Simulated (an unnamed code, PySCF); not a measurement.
# C5H9N: results and run times by method

C5H9N (SMILES CN=CC1CC1) has 15 atoms, and is taken here as neutral and with spin multiplicity 1. A run at the CCSD(T)/def2-SVP level (129 basis functions) needed 20 s in the unnamed code, on 2 threads of an Intel Xeon Platinum 8375C (Ice Lake).

Neighbour distances: C–N 1.27 to 1.44 Å, C–C 1.48 to 1.52 Å, C–H 1.09 to 1.12 Å. Single points, run with the unnamed code. Each run used 2 threads of an Intel Xeon Platinum 8375C (Ice Lake).

| Method | Basis | Energy (hartree) | Correlation energy (hartree) | Wall time | Notes |
| --- | --- | --- | --- | --- | --- |
| MP2 | def2-TZVPP (312 functions) | −250.10631 | −1.03966 | 11 s | 6 frozen orbitals |
| CCSD(T) | def2-SVP (129 functions) | −249.73787 | −0.94563 | 20 s | 6 frozen orbitals |

No ratio is drawn from the two times, since the runs differ in settings.

Another geometry was used too. Neighbour distances: C–N 1.26 to 1.43 Å, C–C 1.46 to 1.51 Å, C–H 1.08 to 1.10 Å. TDDFT calculation with polarisability, run with PySCF 2.14.0 (with in-house routines). Settings: def2-SVPD (192 functions); density fitting; PBE0 (6 singlets and 2 triplets). Result: lowest singlet excitation 5.19 eV, HOMO–LUMO gap 7.14 eV.

Neighbour distances: C–N 1.26 to 1.43 Å, C–C 1.46 to 1.51 Å, C–H 1.08 to 1.10 Å. Single point, computed with the unnamed code. Settings: def2-SVP (129 functions); no search from other starts. r²SCAN-D4 took 1.8 s on 2 threads of an Intel Xeon Platinum 8375C (Ice Lake). Result: energy −250.30989 hartree, HOMO–LUMO gap 5.13 eV.

The CCSD(T)/def2-SVP run was launched with `dft run input.yaml --threads 2 --pin off --max-ram 5220MiB --events-out events.jsonl --progress --plain --runs-dir runs`.

Times are wall-clock times, each measured once on a host shared with other jobs, which makes it rough. The unnamed code was a development build of December 2026, and later builds may differ in speed. Unless noted, its times include a search for a lower state from other starts. Results belong to these settings; their convergence is not shown here.
